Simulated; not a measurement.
# Timings for CuNH4O: PBE, CCSD(T) and more

CuNH4O has 7 atoms, and is taken here with a charge of +1 and with spin multiplicity 2. A run at the CCSD(T)/def2-TZVPP level (182 basis functions) needed 2.9 min, on 4 threads of an Arm Neoverse V1. Every run below took under five minutes.

Neighbour distances: Cu–O 1.78 Å, Cu–N 1.92 Å, O–H 0.96 Å, N–H 1.02 Å. Single points, computed with an electronic-structure code. Settings: unrestricted. Each one ran with 4 threads of an Arm Neoverse V1.

| Method | Basis | Energy (hartree) | Correlation energy (hartree) | Wall time | Notes |
| --- | --- | --- | --- | --- | --- |
| PBE-D4 | def2-TZVPP (182 functions) | −1772.33932 | – | 6.5 s |  |
| r²SCAN-D4 | def2-TZVPP (182 functions) | −1772.64783 | – | 13 s |  |
| B3LYP-D4 | def2-TZVPP (182 functions) | −1772.77841 | – | 11 s |  |
| PBE0-D4 | def2-TZVPP (182 functions) | −1772.33061 | – | 11 s |  |
| ωB97M-V | def2-TZVPP (182 functions) | −1772.57272 | – | 34 s |  |
| B2PLYP | def2-TZVPP (182 functions) | −1772.32454 | – | 31 s | 11 frozen orbitals |
| MP2 | def2-QZVPP (334 functions) | −1771.43638 | −0.93708 | 76 s | 11 frozen orbitals |
| CCSD(T) | def2-TZVPP (182 functions) | −1771.34769 | −0.89808 | 2.9 min | 11 frozen orbitals |

No ratio to PBE-D4/def2-TZVPP is drawn for the higher levels, because of different settings or searches for a lower state. The T1 diagnostic reaches 0.050, so coupled cluster is less dependable here than usual.

The CCSD(T)/def2-TZVPP run was launched with `dft run in.yaml --threads 4 --pin off --events-out ev --progress --plain --max-ram 10444MiB`.

Times are wall-clock times, each measured once on a host shared with other jobs, which makes it rough. The program was a development build of December 2026, and later builds may differ in speed. Unless noted, its times include a search for a lower state from other starts. The results hold for the settings shown, and need not be converged.
